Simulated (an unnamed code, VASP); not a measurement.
# The cost of calculations on As2O5

The system is a periodic cell of composition As2O5. A run at the r²SCAN level (28 atoms, 3×3×5 k mesh) finished in 2.5 min in the unnamed code, on 1 thread of an Arm Neoverse V2.

Cell: 28 atoms, space group P4_12_12, edges of 8.619, 8.619 and 4.634 Å, angles of 90°, 12.29 Å³ per atom. Single points with forces, stress, populations and field gradients, computed with the unnamed code. Settings: a 3×3×5 k mesh; no spin polarisation. Hardware for each run: 1 thread of an Arm Neoverse V2.

| Method | Basis | Gap (eV) | Pressure (GPa) | Largest force (eV/Å) | Wall time |
| --- | --- | --- | --- | --- | --- |
| PBE | PAW, 420 eV | 1.82 | 7.0 | 0.515 | 87 s |
| r²SCAN | PAW, 500 eV | 2.39 | −1.0 | 0.285 | 2.5 min |

No ratio is drawn from the two times, since the runs differ in settings.

The cell is the same as above. Single point with forces, stress and field gradients, computed with VASP 6.6.1. Settings: plane waves to 520 eV with PAW (As, O); a 3×3×5 k mesh; no spin polarisation. r²SCAN result: gap 2.35 eV, pressure 0.3 GPa, largest force 0.031 eV/Å.

The r²SCAN (unnamed code) run was launched with `dft run input.yaml --threads 1 --pin off --max-ram 2560MiB --backend cpu --events-out ev --progress --plain --runs-dir out`.

Times are wall-clock times, each measured once on a host shared with other jobs, which makes it rough. The times of the unnamed code are those of a development build of December 2026. Gaps are read on the k mesh, which can miss the band edges. The results hold for the settings shown, and need not be converged.
